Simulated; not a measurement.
# What PBEsol and r²SCAN cost for PdSO4

The system is a crystal of composition PdSO4. A relaxation of cell and atoms at the r²SCAN+rVV10 level (6 atoms, 6×6×6 k mesh) finished in 4.0 min, on 2 threads of an Intel Xeon at 2.5 GHz (Skylake/Cascade Lake).

Starting cell: 6 atoms, space group F-43m, edges of 4.978 Å, angles of 60°, 14.54 Å³ per atom. Relaxation of cell and atoms, run with an electronic-structure code. Further output: fields on a grid. Settings: plane waves to 500 eV with PAW (an earlier set); a 6×6×6 k mesh; no spin polarisation. r²SCAN+rVV10 took 4.0 min on 2 threads of an Intel Xeon at 2.5 GHz (Skylake/Cascade Lake). Result: relaxed volume 14.30 Å³/atom, no gap.

Starting cell: 6 atoms, space group P1, edges of 4.972, 4.932 and 5.054 Å, angles of 60.5°, 60.3° and 59.9°, 14.68 Å³ per atom. Relaxation of cell and atoms, computed with an electronic-structure code. Further output: fields on a grid. Settings: plane waves to 420 eV with PAW (an earlier set); a 4×4×4 k mesh; no spin polarisation. PBEsol took 8.8 min on 2 threads of an Intel Xeon at 2.5 GHz (Skylake/Cascade Lake). Result: relaxed volume 12.35 Å³/atom, gap 1.15 eV.

The r²SCAN+rVV10 run was launched with `dft run input.yaml --threads 2 --pin off --max-ram 2211MiB --backend cpu --events-out ev --progress --plain --runs-dir out`.

Each time is the wall time of a single run on a shared host, where other jobs can slow it. The program was a development build of December 2026, and later builds may differ in speed. Gaps are read on the k mesh, which can miss the band edges. The results hold for the settings shown, and need not be converged.
